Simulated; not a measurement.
# CH4MgN at 6 levels of theory: results, times and hardware

CH4MgN has 7 atoms, and is taken here with a charge of −1 and with spin multiplicity 1. A run at the CCSD(T)/def2-TZVPPD level (177 basis functions) took 45 s, on 2 threads of an Arm Neoverse V1.

Neighbour distances include: Mg–C 2.19 Å, C–N 1.29 Å, Mg–H 1.80 Å, N–H 1.03 Å. Single points, computed with an electronic-structure code. Settings: def2-TZVPPD (177 functions). Hardware for each run: 2 threads of an Arm Neoverse V1.
- PBE-D4: 1.7 s; energy −295.09847 hartree
- r²SCAN-D4: 3.0 s; energy −295.25698 hartree
- B3LYP-D4: 2.1 s; energy −295.38426 hartree
- PBE0-D4: 1.9 s; energy −295.12025 hartree, HOMO–LUMO gap 4.69 eV
- ωB97M-V: 8.0 s; energy −295.28550 hartree
- CCSD(T) (3 frozen orbitals): 45 s; energy −294.89249 hartree, correlation energy −0.65691 hartree

With matching settings and hardware, r²SCAN-D4 took about 1.7 times as long as PBE-D4, ωB97M-V about 4.7 times and CCSD(T) about 26 times.

The CCSD(T) run was launched with `dft run in.yaml --threads 2 --pin off --events-out ev --progress --plain --max-ram 4352MiB`.

Each time is the wall time of a single run on a host shared with other jobs, which makes it rough. The times of the program are those of a development build of December 2026. Unless noted, its times include a search for a lower state from other starts. Results belong to these settings; their convergence is not shown here.
